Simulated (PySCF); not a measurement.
# C8H13NSi: results and run times by method

C8H13NSi (SMILES C[Si](C)(C)c1cccnc1) has 23 atoms, and is taken here as neutral and with spin multiplicity 1. An NMR calculation at the PBE0/pcSseg-1 level (242 basis functions) took 2.3 min in PySCF, on 1 thread of an AMD EPYC.

Neighbour distances: Si–C 1.88 to 1.89 Å, C–N 1.33 Å, C–C 1.39 to 1.41 Å, C–H 1.09 to 1.10 Å. NMR calculations, computed with PySCF 2.14.0 (with in-house routines). Settings: pcSseg-1 (242 functions); density fitting; continuum solvent, chloroform. Each one ran with 1 thread of an AMD EPYC.

| Method | Mean C shielding (ppm) | Mean H shielding (ppm) | HOMO–LUMO gap (eV) | Wall time |
| --- | --- | --- | --- | --- |
| PBE0 | 93.2 | 28.50 | 6.54 | 2.3 min |
| WP04 | 81.2 | 28.90 | 5.59 | 2.3 min |
| ωB97X-D | 92.7 | 28.61 | 10.16 | 2.4 min |

Each time is the wall time of a single run on a host shared with other jobs, which makes it rough. The results hold for the settings shown, and need not be converged.
